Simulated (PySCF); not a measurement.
# What CAM-B3LYP and PBE0 cost for C6H14O2Si

C6H14O2Si (SMILES CC(C)(C)CC(=O)O[SiH3]) has 23 atoms, and is taken here as neutral and with spin multiplicity 1. An NMR calculation at the PBE0/pcSseg-1 level (230 basis functions) needed 47 s in PySCF, on 1 thread of an Arm Neoverse V2. Every run below took under a minute.

Neighbour distances include: Si–O 1.72 Å, C–O 1.21 to 1.34 Å, C–C 1.50 to 1.55 Å, Si–H 1.49 Å. NMR calculations, run with PySCF 2.14.0 (with in-house routines). Settings: pcSseg-1 (230 functions); density fitting. Each one ran with 1 thread of an Arm Neoverse V2.
- CAM-B3LYP: 58 s; mean C shielding 122.1 ppm, mean H shielding 29.37 ppm, HOMO–LUMO gap 10.61 eV
- PBE0 (also field gradients and fields on a grid): 47 s; mean C shielding 125.0 ppm, mean H shielding 29.29 ppm, HOMO–LUMO gap 7.96 eV

No ratio is drawn from the two times, since the runs differ in settings.

Each time is the wall time of a single run on a host shared with other jobs, which makes it rough. Results belong to these settings; their convergence is not shown here.
